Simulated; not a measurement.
# What HF and r²SCAN cost for C3H8MgSn

C3H8MgSn (SMILES [MgH][SnH2][CH]1CC1) has 13 atoms, and is taken here as neutral and with spin multiplicity 1. A run at the r²SCAN-D4/def2-SVP level (126 basis functions) finished in 7.2 s, on 2 threads of an Intel Xeon at 2.5 GHz (Skylake/Cascade Lake). Every run below took under ten seconds.

Neighbour distances include: Mg–Sn 2.66 Å, Sn–C 2.18 Å, C–C 1.49 to 1.50 Å, Sn–H 1.70 Å. Single points, computed with an electronic-structure code. Each one ran with 2 threads of an Intel Xeon at 2.5 GHz (Skylake/Cascade Lake).
- r²SCAN-D4 (def2-SVP, 126 functions; no search from other starts; core potential): 7.2 s; energy −533.24478 hartree
- HF (STO-3G, 59 functions): 3.0 s; energy −6277.24128 hartree

No ratio is drawn from the two times, since the runs differ in settings.

The r²SCAN-D4/def2-SVP run was launched with `dft run input.yaml --threads 2 --pin off --max-ram 4350MiB --events-out events.jsonl --progress --plain --runs-dir runs`.

Each time is the wall time of a single run on a shared host, where other jobs can slow it. The program was a development build of December 2026, and later builds may differ in speed. Unless noted, its times include a search for a lower state from other starts. Results belong to these settings; their convergence is not shown here.
